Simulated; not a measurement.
# How long does r²SCAN take for Si2NH5Br?

Si2NH5Br has 9 atoms, and is taken here with a charge of +1 and with spin multiplicity 1. A run at the r²SCAN-D4/def2-SVP level (107 basis functions) finished in 0.94 s, on 2 threads of an Intel Xeon 6975P-C (Granite Rapids). Every run below took under ten seconds.

Neighbour distances: Si–Br 2.25 Å, Si–N 1.67 Å, Si–H 1.45 Å, N–H 1.02 Å. No bond of normal length joins SiH3Br and SiNH2, which come within 3.05 Å. Single points, computed with an electronic-structure code. Each run used 2 threads of an Intel Xeon 6975P-C (Granite Rapids).
- r²SCAN-D4 (def2-SVP, 107 functions; no search from other starts): 0.94 s; energy −3210.01765 hartree, HOMO–LUMO gap 3.12 eV
- HF (STO-3G, 46 functions): 0.16 s; energy −3172.40605 hartree

No ratio is drawn from the two times, since the runs differ in settings.

The r²SCAN-D4/def2-SVP run was launched with `dft run input.yaml --threads 2 --pin off --max-ram 4350MiB --events-out events.jsonl --progress --plain --runs-dir runs`.

Each time is the wall time of a single run on a host shared with other jobs, which makes it rough. The times of the program are those of a development build of December 2026. Unless noted, its times include a search for a lower state from other starts. Results belong to these settings; their convergence is not shown here.
